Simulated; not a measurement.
Timings for TaSn2: PBE and r²SCAN

The system is a crystal of composition TaSn2. A relaxation of cell and atoms at the r²SCAN level (3 atoms, 6×6×4 k mesh) needed 51 s, on 1 thread of a virtual AMD Turin (Zen 5).

Starting cell: 3 atoms, space group P6/mmm, edges of 4.092, 4.092 and 4.419 Å, angles of 90°, 90° and 120°, 21.36 Å³ per atom. Relaxations of cell and atoms, run with an electronic-structure code. Settings: a 6×6×4 k mesh; no spin polarisation.

Method  Basis        Relaxed volume (Å³/atom)  Gap (eV)  Wall time  Hardware
PBE     PAW, 420 eV  22.04                     none      34 s       1 thread, Intel Xeon Platinum 8488C (Sapphire Rapids)
r²SCAN  PAW, 500 eV  21.50                     none      51 s       1 thread, virtual AMD Turin (Zen 5)

No cost ratio is given, since the runs differ in hardware and settings.

The r²SCAN run was launched with:
    dft run input.yaml --threads 1 --pin off --max-ram 3072MiB --backend cpu --events-out ev --progress --plain --runs-dir out

Each time is the wall time of a single run on a shared host, where other jobs can slow it. The times of the program are those of a development build of December 2026. The results hold for the settings shown, and need not be converged.
